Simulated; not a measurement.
# C5H5NO2Si: results and run times by method

C5H5NO2Si (SMILES N#C[SiH](O)c1ccco1) has 14 atoms, and is taken here as neutral and with spin multiplicity 1. A run at the CCSD(T)/def2-SVP level (155 basis functions) finished in 44 s, on 4 threads of an Arm Neoverse V2. Every run below took under a minute.

Neighbour distances include: Si–O 1.65 Å, Si–C 1.85 to 1.87 Å, C–O 1.34 to 1.36 Å, C–N 1.16 Å. Single points, run with an electronic-structure code. Hardware for each run: 4 threads of an Arm Neoverse V2.
- MP2 (def2-TZVPP, 360 functions; 13 frozen orbitals): 11 s; energy −687.10823 hartree, correlation energy −1.54514 hartree
- CCSD(T) (def2-SVP, 155 functions; 13 frozen orbitals): 44 s; energy −686.32747 hartree, correlation energy −1.33995 hartree

No cost ratio is given, since the runs differ in settings.

Another geometry was used too. Neighbour distances include: Si–O 1.62 Å, Si–C 1.87 to 1.88 Å, C–O 1.34 to 1.36 Å, C–N 1.15 Å. Single point, run with an electronic-structure code. Settings: def2-SVP (155 functions); no search from other starts. r²SCAN-D4 took 2.2 s on 4 threads of an Arm Neoverse V2. Result: energy −687.61257 hartree.

The CCSD(T)/def2-SVP run was launched with `dft run input.yaml --threads 4 --pin off --max-ram 7830MiB --events-out events.jsonl --progress --plain --runs-dir runs`.

Times are wall-clock times, each measured once on a shared host, where other jobs can slow it. The times of the program are those of a development build of December 2026. Unless noted, its times include a search for a lower state from other starts. The results hold for the settings shown, and need not be converged.
